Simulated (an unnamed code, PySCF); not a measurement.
# How long does MP2 take for C3H4SSi?

C3H4SSi (SMILES C#C[SiH]1CS1) has 9 atoms, and is taken here as neutral and with spin multiplicity 3, which need not be its ground state. A run at the MP2/def2-SVP level (98 basis functions) finished in 3.3 s in PySCF, on 1 thread of an Arm Neoverse V2.

Neighbour distances include: Si–S 2.08 Å, C–S 1.87 Å, Si–C 1.81 to 1.84 Å, C–C 1.21 Å. Single point with forces, run with the unnamed code. Settings: 6-31G* (86 functions); unrestricted; CAM-B3LYP-D4. Result: energy −804.07457 hartree, dipole 3.17 D.

Neighbour distances include: Si–S 2.08 Å, C–S 1.87 Å, Si–C 1.81 to 1.84 Å, C–C 1.21 Å. Single point, run with PySCF 2.14.0. Settings: def2-SVP (98 functions); unrestricted. MP2 (13 frozen orbitals) took 3.3 s on 1 thread of an Arm Neoverse V2. Result: energy −802.43021 hartree, correlation energy −0.60308 hartree.

The MP2/def2-SVP run was launched with `OMP_NUM_THREADS=1 python run.py`.

Each time is the wall time of a single run on a shared host, where other jobs can slow it. The unnamed code was a development build of December 2026. Results belong to these settings; their convergence is not shown here.
